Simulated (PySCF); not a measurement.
# Bi5 at 4 levels of theory: results, times and hardware

Bi5 has 5 atoms, and is taken here as neutral and with spin multiplicity 2. A run at the PBE0 level (130 basis functions) needed 30 s in PySCF, on 4 threads of an Intel Xeon at 2.5 GHz (Skylake/Cascade Lake), building on an earlier run. Every run below took under a minute.

Neighbour distances: Bi–Bi 3.00 to 3.08 Å. Single points with forces, run with PySCF 2.14.0. Settings: Bi def2-SVP with ECP60 (130 functions); unrestricted; density fitting; started from an earlier run. Each one ran with 4 threads of an Intel Xeon at 2.5 GHz (Skylake/Cascade Lake).
- BLYP: 26 s; energy −1073.21827 hartree, dipole 0.52 D
- revPBE: 25 s; energy −1073.75406 hartree, dipole 0.47 D
- TPSS: 30 s; energy −1073.05739 hartree, dipole 0.46 D
- PBE0: 30 s; energy −1073.38691 hartree, dipole 0.36 D

No ratio to BLYP is drawn for TPSS or PBE0, because of a start from an earlier run.

The PBE0 run was launched with `OMP_NUM_THREADS=4 python run.py`.

Each time is the wall time of a single run on a host shared with other jobs, which makes it rough. The results hold for the settings shown, and need not be converged.
